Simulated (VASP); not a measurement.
# The cost of calculations on Al5Si2P5

The system is an interface cell of composition Al5Si2P5. A run at the HSE06 level (12 atoms, 4×3×1 k mesh) needed 10 min in VASP, with 1 MPI rank on an Intel Xeon Platinum 8375C (Ice Lake).

Cell: 12 atoms, edges of 3.868, 5.470 and 11.612 Å, angles of 90°. Single points with forces and stress, run with VASP 6.6.1. Settings: no spin polarisation.
- PBEsol (plane waves to 400 eV with PAW (Al, P, Si); 6×4×2 mesh; also fields on a grid): 1.9 min with 1 MPI rank on an Intel Xeon; gap 1.03 eV, largest force 0.007 eV/Å
- r²SCAN (plane waves to 440 eV with PAW (Al, P, Si); 4×3×1 mesh): 2.1 min with 1 MPI rank on an Intel Xeon; gap 1.47 eV, largest force 0.036 eV/Å
- HSE06 (plane waves to 400 eV with PAW (Al, P, Si); 4×3×1 mesh; PRECFOCK = Fast; also fields on a grid): 10 min with 1 MPI rank on an Intel Xeon Platinum 8375C (Ice Lake); gap 1.86 eV, largest force 0.066 eV/Å

No ratio to PBEsol is drawn for r²SCAN or HSE06, since the runs differ in hardware or settings. The times of r²SCAN and HSE06 include a first step with PBE, which took 39 s and 57 s. A busy host probably lengthened the run of HSE06.

Each step of the HSE06 run was launched with `mpirun -np 1 vasp_std > vasp.out`.

Each time is the wall time of a single run on a host shared with other jobs, which makes it rough. Gaps lie between the cell's highest filled and lowest empty level on the k mesh. The results hold for the settings shown, and need not be converged.
